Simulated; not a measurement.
# How long does r²SCAN take for Sr2ScSbO6?

The system is a crystal of composition Sr2ScSbO6. A run at the r²SCAN level (20 atoms, 5×4×3 k mesh) needed 2.1 min, on 1 thread of an Intel Xeon Platinum 8488C (Sapphire Rapids). Every run below took under five minutes.

Cell: 20 atoms, space group P2_1/c, edges of 5.772, 5.752 and 9.964 Å, angles of 90°, 125.3° and 90°, 13.49 Å³ per atom. Single points with forces, stress, populations and field gradients, computed with an electronic-structure code. Settings: a 5×4×3 k mesh; no spin polarisation. Hardware for each run: 1 thread of an Intel Xeon Platinum 8488C (Sapphire Rapids).

| Method | Basis | Gap (eV) | Pressure (GPa) | Largest force (eV/Å) | Wall time |
| --- | --- | --- | --- | --- | --- |
| PBE | PAW, 420 eV | 3.53 | −0.8 | 0.106 | 72 s |
| r²SCAN | PAW, 500 eV | 4.14 | −5.4 | 0.346 | 2.1 min |

No cost ratio is given, since the runs differ in settings.

The r²SCAN run was launched with `dft run input.yaml --threads 1 --pin off --max-ram 2560MiB --backend cpu --events-out ev --progress --plain --runs-dir out`.

Times are wall-clock times, each measured once on a shared host, where other jobs can slow it. The program was a development build of December 2026, and later builds may differ in speed. Gaps are read on the k mesh, which can miss the band edges. The results hold for the settings shown, and need not be converged.
